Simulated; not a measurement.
# What PBE and HSE06 cost for Sn24O47

The system is a supercell of composition Sn24O47 with a charge of −1 per cell. A run at the HSE06 level (71 atoms, 1×1×1 k mesh) took 54 s, on one NVIDIA H100 GPU and 4 threads of an AMD EPYC 7R13 (Zen 3). Every run below took under a minute.

Cell: 71 atoms, edges of 9.538, 9.538 and 9.636 Å, angles of 90°, 12.35 Å³ per atom. Single points with forces, populations and analysis of states, run with an electronic-structure code. Settings: spin-polarised. Each one ran with one NVIDIA H100 GPU and 4 threads of an AMD EPYC 7R13 (Zen 3).
- PBE (plane waves to 420 eV with PAW; 1×1×1 shifted mesh; symmetry off): 5.4 s; gap 0.03 eV, largest force 0.225 eV/Å, net moment 0.67 μB
- PBEsol (plane waves to 420 eV with PAW; 1×1×1 mesh): 4.0 s; gap 0.15 eV, largest force 0.714 eV/Å, net moment 1.00 μB
- r²SCAN (plane waves to 500 eV with PAW; 1×1×1 shifted mesh; symmetry off): 8.2 s; gap 0.06 eV, largest force 0.133 eV/Å, net moment 0.92 μB
- HSE06 (plane waves to 420 eV with PAW; 1×1×1 mesh): 54 s; gap 0.40 eV, largest force 0.564 eV/Å, net moment 1.00 μB

No ratio to PBE is drawn for r²SCAN or HSE06, since the runs differ in settings. From PBEsol to HSE06 the gap goes from 0.15 to 0.40 eV. At one k point in this cell, the results of HSE06 may be off.

The HSE06 run was launched with `dft run in.yaml --threads 4 --pin off --max-ram 42750MiB --runs-dir r --events-out ev --progress --plain --backend cuda --devices 0, --max-vram 37GiB`.

Each time is the wall time of a single run on a shared host, where other jobs can slow it. Other jobs may have used the GPU too. The times of the program are those of a development build of December 2026. With spin, its times can include a search for a lower state. Gaps lie between the cell's highest filled and lowest empty level on the k mesh. The results hold for the settings shown, and need not be converged.
